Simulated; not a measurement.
# Si3H4Te at 2 levels of theory: results, times and hardware

Si3H4Te (SMILES [SiH][SiH2][SiH]=[Te]) has 8 atoms, and is taken here as neutral and with spin multiplicity 1. A run at the r²SCAN-D4/def2-SVP level (100 basis functions) took 1.0 s, on 2 threads of an Intel Xeon 6975P-C (Granite Rapids). Every run below took under ten seconds.

Neighbour distances: Si–Te 2.35 Å, Si–Si 2.29 to 2.30 Å, Si–H 1.48 to 1.50 Å. Single points, run with an electronic-structure code. Each run used 2 threads of an Intel Xeon 6975P-C (Granite Rapids).
- r²SCAN-D4 (def2-SVP, 100 functions; no search from other starts; core potential): 1.0 s; energy −1138.57467 hartree, HOMO–LUMO gap 0.64 eV
- HF (STO-3G, 58 functions): 0.32 s; energy −7406.19599 hartree

No cost ratio is given, since the runs differ in settings.

The r²SCAN-D4/def2-SVP run was launched with `dft run input.yaml --threads 2 --pin off --max-ram 4350MiB --events-out events.jsonl --progress --plain --runs-dir runs`.

Times are wall-clock times, each measured once on a shared host, where other jobs can slow it. The program was a development build of December 2026, and later builds may differ in speed. Unless noted, its times include a search for a lower state from other starts. Results belong to these settings; their convergence is not shown here.
